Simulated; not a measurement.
# How long does HSE06 take for SnGe3?

The system is a crystal of composition SnGe3. A run at the HSE06 level (4 atoms, 4×4×4 k mesh) finished in 2.6 min, on 2 threads of an Intel Xeon Platinum 8488C (Sapphire Rapids).

Cell: 4 atoms, space group P-4m2, edges of 4.182, 4.182 and 5.910 Å, angles of 90°, 25.84 Å³ per atom. Single points with forces, stress and bands on a path, computed with an electronic-structure code. Settings: no spin polarisation. Each run used 2 threads of an Intel Xeon Platinum 8488C (Sapphire Rapids).
- PBE (plane waves to 420 eV with PAW; 6×6×4 mesh): 12 s; no gap, pressure 2.4 GPa, largest force 0.021 eV/Å
- r²SCAN (plane waves to 500 eV with PAW; 6×6×4 mesh): 13 s; no gap, pressure 0.0 GPa, largest force 0.000 eV/Å
- HSE06 (plane waves to 420 eV with PAW; 4×4×4 mesh): 2.6 min; no gap, pressure 0.2 GPa, largest force 0.000 eV/Å

No ratio to PBE is drawn for r²SCAN or HSE06, since the runs differ in settings.

Starting cell: 4 atoms, space group P-4m2, edges of 4.169, 4.169 and 5.896 Å, angles of 90°, 25.62 Å³ per atom. Relaxation of cell and atoms, computed with an electronic-structure code. Settings: plane waves to 500 eV with PAW; a 10×10×8 k mesh; no spin polarisation. r²SCAN took 14 min on 1 thread of an AMD EPYC (Zen 3). Result: relaxed volume 25.81 Å³/atom, no gap.

Starting cell: 8 atoms, space group P-4m2, edges of 5.919, 5.892 and 5.892 Å, angles of 90°, 25.68 Å³ per atom. Relaxation of cell and atoms, run with an electronic-structure code. Settings: plane waves to 420 eV with PAW; a 4×4×4 k mesh; no spin polarisation. HSE06 took 6.2 min on 8 threads of an Intel Xeon Platinum 8175M (Skylake). Result: relaxed volume 25.85 Å³/atom, no gap.

The HSE06 (single point) run was launched with `dft run input.yaml --threads 2 --pin off --max-ram 2211MiB --backend cpu --events-out ev --progress --plain --runs-dir out`.

Times are wall-clock times, each measured once on a host shared with other jobs, which makes it rough. The times of the program are those of a development build of December 2026. Results belong to these settings; their convergence is not shown here.
